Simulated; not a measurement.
# In20CP20O: results and run times by method

The system is a slab of composition In20CP20O. A run at the HSE06-D3(BJ) level (42 atoms, 2×2×1 k mesh) finished in 37 s, on one NVIDIA H100 GPU and 4 threads of an AMD EPYC 7R13 (Zen 3). Every run below took under a minute.

Cell: 42 atoms, edges of 8.300, 11.738 and 23.800 Å, angles of 90°. Single points, computed with an electronic-structure code. Settings: a 2×2×1 k mesh; no spin polarisation. Hardware for each run: one NVIDIA H100 GPU and 4 threads of an AMD EPYC 7R13 (Zen 3).
- PBE (plane waves to 420 eV with PAW; also forces): 7.2 s; gap 0.67 eV, largest force 1.335 eV/Å
- RPBE (plane waves to 420 eV with PAW; also forces): 5.7 s; gap 0.75 eV, largest force 1.452 eV/Å
- r²SCAN (plane waves to 500 eV with PAW; also forces): 7.9 s; gap 0.91 eV, largest force 1.394 eV/Å
- HSE06-D3(BJ) (plane waves to 420 eV with PAW): 37 s; gap 1.31 eV

No ratio to PBE is drawn for r²SCAN or HSE06-D3(BJ), since the runs differ in settings. The gap is 0.64 eV wider with HSE06-D3(BJ) than with PBE. The forces show that the atoms are well away from equilibrium.

Times are wall-clock times, each measured once on a host shared with other jobs, which makes it rough. Other jobs may have used the GPU too. The program was a development build of December 2026, and later builds may differ in speed. Gaps lie between the cell's highest filled and lowest empty level on the k mesh. The results hold for the settings shown, and need not be converged.
